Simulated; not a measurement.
What PBE and r²SCAN cost for CaTl3

The system is a crystal of composition CaTl3. A relaxation of cell and atoms at the r²SCAN level (4 atoms, 10×10×10 k mesh) took 71 s, on 1 thread of an Arm Neoverse V1. Every run below took under five minutes.

Starting cell: 4 atoms, space group Pm-3m, edges of 4.825 Å, angles of 90°, 28.08 Å³ per atom. Relaxations of cell and atoms, run with an electronic-structure code. Settings: a 10×10×10 k mesh; no spin polarisation. Each run used 1 thread of an Arm Neoverse V1.

Method      Basis        Relaxed volume (Å³/atom)  Gap (eV)  Wall time
PBE-D3(BJ)  PAW, 420 eV  27.52                     none      40 s
r²SCAN      PAW, 500 eV  28.00                     none      71 s

No ratio is drawn from the two times, since the runs differ in settings.

The r²SCAN run was launched with:
    dft run input.yaml --threads 1 --pin off --max-ram 2560MiB --backend cpu --events-out ev --progress --plain --runs-dir out

Each time is the wall time of a single run on a host shared with other jobs, which makes it rough. The times of the program are those of a development build of December 2026. Results belong to these settings; their convergence is not shown here.
